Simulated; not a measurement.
What r²SCAN and CCSD(T) cost for C5H9N3

C5H9N3 (SMILES CC(C)c1cn[nH]n1) has 17 atoms, and is taken here as neutral and with spin multiplicity 1. A run at the CCSD(T)/def2-SVP level (157 basis functions) needed 2.2 min, on 2 threads of an Arm Neoverse V1. Every run below took under five minutes.

Neighbour distances include: N–N 1.31 Å, C–N 1.33 Å, C–C 1.41 to 1.53 Å, N–H 1.01 Å. Single points, run with an electronic-structure code. Hardware for each run: 2 threads of an Arm Neoverse V1.

Method   Basis                       Energy (hartree)  Correlation energy (hartree)  HOMO–LUMO gap (eV)  Dipole (D)  Wall time  Notes
PBE0     def2-SVPD (232 functions)   −359.52510        –                             7.45                0.52        16 s       also forces
MP2      def2-TZVPP (374 functions)  −359.47075        −1.45023                      –                   –           30 s       8 frozen orbitals
CCSD(T)  def2-SVP (157 functions)    −358.90663        −1.28768                      –                   –           2.2 min    8 frozen orbitals

No ratio to PBE0/def2-SVPD is drawn for MP2/def2-TZVPP or CCSD(T)/def2-SVP, since the runs differ in settings.

Another geometry was used too. Neighbour distances include: N–N 1.31 Å, C–N 1.32 to 1.33 Å, C–C 1.41 to 1.53 Å, N–H 1.01 Å. Single point, run with an electronic-structure code. Settings: def2-SVP (157 functions); no search from other starts. r²SCAN-D4 took 5.7 s on 2 threads of an Arm Neoverse V1. Result: energy −359.71046 hartree, HOMO–LUMO gap 5.78 eV.

The CCSD(T)/def2-SVP run was launched with:
    dft run input.yaml --threads 2 --pin off --max-ram 5220MiB --events-out events.jsonl --progress --plain --runs-dir runs

Each time is the wall time of a single run on a shared host, where other jobs can slow it. The program was a development build of December 2026, and later builds may differ in speed. Unless noted, its times include a search for a lower state from other starts. The results hold for the settings shown, and need not be converged.
